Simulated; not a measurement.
# Si3H2 at 2 levels of theory: results, times and hardware

Si3H2 (SMILES [SiH][Si]#[SiH]) has 5 atoms, and is taken here as neutral and with spin multiplicity 1. A run at the r²SCAN-D4/def2-SVP level (64 basis functions) needed 0.78 s, on 1 thread of an Intel Xeon 6975P-C (Granite Rapids). Every run below took under ten seconds.

Neighbour distances: Si–Si 2.21 Å, Si–H 1.54 Å. Single points, run with an electronic-structure code. Each one ran with 1 thread of an Intel Xeon 6975P-C (Granite Rapids).
- r²SCAN-D4 (def2-SVP, 64 functions; no search from other starts): 0.78 s; energy −869.17583 hartree, HOMO–LUMO gap 1.54 eV
- HF (STO-3G, 29 functions): 0.10 s; energy −857.74495 hartree

No ratio is drawn from the two times, since the runs differ in settings.

The r²SCAN-D4/def2-SVP run was launched with `dft run input.yaml --threads 1 --pin off --max-ram 2610MiB --events-out events.jsonl --progress --plain --runs-dir runs`.

Times are wall-clock times, each measured once on a host shared with other jobs, which makes it rough. The program was a development build of December 2026, and later builds may differ in speed. Unless noted, its times include a search for a lower state from other starts. The results hold for the settings shown, and need not be converged.
